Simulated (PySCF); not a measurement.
C7H6O2: results and run times by method

C7H6O2 (SMILES C#CC1=C(C(=O)OC)C1) has 15 atoms, and is taken here as neutral and with spin multiplicity 1. An NMR calculation at the CAM-B3LYP/pcSseg-1 level (183 basis functions) needed 31 s in PySCF, on 1 thread of an Arm Neoverse V1. Every run below took under a minute.

Neighbour distances: C–O 1.21 to 1.42 Å, C–C 1.21 to 1.51 Å, C–H 1.05 to 1.09 Å. NMR calculation with field gradients, run with PySCF 2.14.0 (with in-house routines). Settings: pcSseg-1 (183 functions); density fitting. CAM-B3LYP took 31 s on 1 thread of an Arm Neoverse V1. Result: mean C shielding 87.2 ppm, mean H shielding 28.51 ppm, HOMO–LUMO gap 7.25 eV.

Another geometry was used too. Neighbour distances: C–O 1.21 to 1.43 Å, C–C 1.21 to 1.51 Å, C–H 1.06 to 1.09 Å. Single point, run with PySCF 2.14.0 (with in-house routines). Settings: pcseg-1 (156 functions); density fitting; continuum solvent, dichloromethane. r²SCAN took 13 s on 1 thread of an Arm Neoverse V1. Result: energy −420.33382 hartree, HOMO–LUMO gap 3.36 eV, dipole 3.02 D.

Each time is the wall time of a single run on a shared host, where other jobs can slow it. The results hold for the settings shown, and need not be converged.
